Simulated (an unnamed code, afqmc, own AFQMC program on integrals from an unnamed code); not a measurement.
What PBE and CCSDT(Q) cost for HfN

HfN has 2 atoms, and is taken here with a charge of +1 and with spin multiplicity 5, which need not be its ground state. A run at the CCSDT(Q)/def2-TZVPP level (87 basis functions) needed 19 s in the unnamed code, on one NVIDIA H100 GPU and 2 threads of an AMD EPYC 7R13 (Zen 3).

Neighbour distances: Hf–N 2.05 Å. Single points, computed with the unnamed code. Settings: core potential.

Method          Basis                       Energy (hartree)  Correlation energy (hartree)  Wall time  Hardware                                            Notes
PBE             def2-SVP (46 functions)     −102.18375        –                             10 s       1 thread, Arm Neoverse V1                           unrestricted
r²SCAN          def2-SVP (46 functions)     −102.22335        –                             27 s       1 thread, Arm Neoverse V1                           unrestricted
HF              def2-SVP (46 functions)     −101.50230        –                             1.3 s      1 thread, Arm Neoverse V1                           unrestricted
HSE06           def2-SVP (46 functions)     −102.15018        –                             11 s       1 thread, Arm Neoverse V1                           unrestricted
PBE0            def2-SVP (46 functions)     −102.15360        –                             8.5 s      1 thread, Arm Neoverse V1                           unrestricted
ωB97M-V         def2-SVP (46 functions)     −102.12750        –                             14 s       1 thread, Arm Neoverse V1                           unrestricted
B2PLYP          def2-SVP (46 functions)     −102.00748        –                             4.8 s      1 thread, Arm Neoverse V1                           5 frozen orbitals; unrestricted
MP2             def2-SVP (46 functions)     −101.73821        −0.24295                      3.0 s      1 thread, Arm Neoverse V1                           1 frozen orbital; restricted open-shell; also forces
RPA@PBE         def2-SVP (46 functions)     −101.75179        −0.27688                      17 s       1 thread, Arm Neoverse V1                           5 frozen orbitals; unrestricted
SC-NEVPT2(4,7)  def2-SVP (46 functions)     −101.63177        –                             6.0 s      1 thread, Arm Neoverse V1                           frozen core; restricted open-shell
CCSD(T)         def2-SVP (46 functions)     −101.65409        −0.15179                      14 s       1 thread, Arm Neoverse V1                           5 frozen orbitals; unrestricted
CCSD(T)         def2-QZVPP (138 functions)  −101.78819        −0.20033                      48 s       1 × NVIDIA H100 + 2 threads, AMD EPYC 7R13 (Zen 3)  5 frozen orbitals; unrestricted
CCSDT(Q)        def2-SVP (46 functions)     −101.65564        −0.15334                      39 s       1 thread, Arm Neoverse V1                           5 frozen orbitals; unrestricted

No ratio to PBE/def2-SVP is drawn for the higher levels, because of different hardware or settings or searches for a lower state. CCSDT(Q)/def2-SVP lies 1.55 millihartree below CCSD(T)/def2-SVP.

Another geometry was used too. Neighbour distances: Hf–N 1.79 Å. Single point, run with afqmc (an in-house AFQMC program). Settings: def2-SVP (46 functions); unrestricted; 8 correlated electrons; integrals made beforehand. AFQMC/CISD (phaseless, with the CISD trial state; statistical error 0.09 millihartree) result: energy −101.62082 hartree.

The geometry is the same as just above. Single points, computed with the unnamed code. Settings: def2-TZVPP (87 functions); unrestricted; core potential.

Method    Energy (hartree)  Correlation energy (hartree)  Wall time  Hardware                                            Notes
PBE       −102.22580        –                             20 s       1 thread, AMD EPYC 7R13 (Zen 3)
CCSDT(Q)  −101.74194        −0.19236                      19 s       1 × NVIDIA H100 + 2 threads, AMD EPYC 7R13 (Zen 3)  5 frozen orbitals

No cost ratio is given, since the runs differ in hardware.

The CCSDT(Q)/def2-TZVPP run was launched with:
    dft run in.yaml --threads 2 --pin off --events-out ev --progress --plain --max-ram 15360MiB --backend cuda --devices 0, --max-vram 18GiB

Each time is the wall time of a single run on a shared host, where other jobs can slow it. Other jobs may have used the GPU too. The unnamed code was a development build of December 2026, and later builds may differ in speed. Unless noted, its times include a search for a lower state from other starts. Results belong to these settings; their convergence is not shown here.
